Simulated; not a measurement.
# What HF and r²SCAN cost for CH2AlFO

CH2AlFO (SMILES [CH][Al]([OH])[F]) has 6 atoms, and is taken here as neutral and with spin multiplicity 3, which need not be its ground state. A run at the r²SCAN-D4/def2-SVP level (70 basis functions) finished in 2.9 s, on 2 threads of an Intel Xeon at 2.5 GHz (Skylake/Cascade Lake).

Neighbour distances include: Al–F 1.66 Å, Al–O 1.63 Å, Al–C 1.91 Å, O–H 0.94 Å. Single points, computed with an electronic-structure code. Settings: unrestricted. Each one ran with 2 threads of an Intel Xeon at 2.5 GHz (Skylake/Cascade Lake).
- r²SCAN-D4 (def2-SVP, 70 functions; no search from other starts): 2.9 s; energy −456.44115 hartree
- HF (STO-3G, 26 functions): 0.46 s; energy −449.42193 hartree

No ratio is drawn from the two times, since the runs differ in settings.

The r²SCAN-D4/def2-SVP run was launched with `dft run input.yaml --threads 2 --pin off --max-ram 4350MiB --events-out events.jsonl --progress --plain --runs-dir runs`.

Times are wall-clock times, each measured once on a host shared with other jobs, which makes it rough. The program was a development build of December 2026, and later builds may differ in speed. Unless noted, its times include a search for a lower state from other starts. Results belong to these settings; their convergence is not shown here.
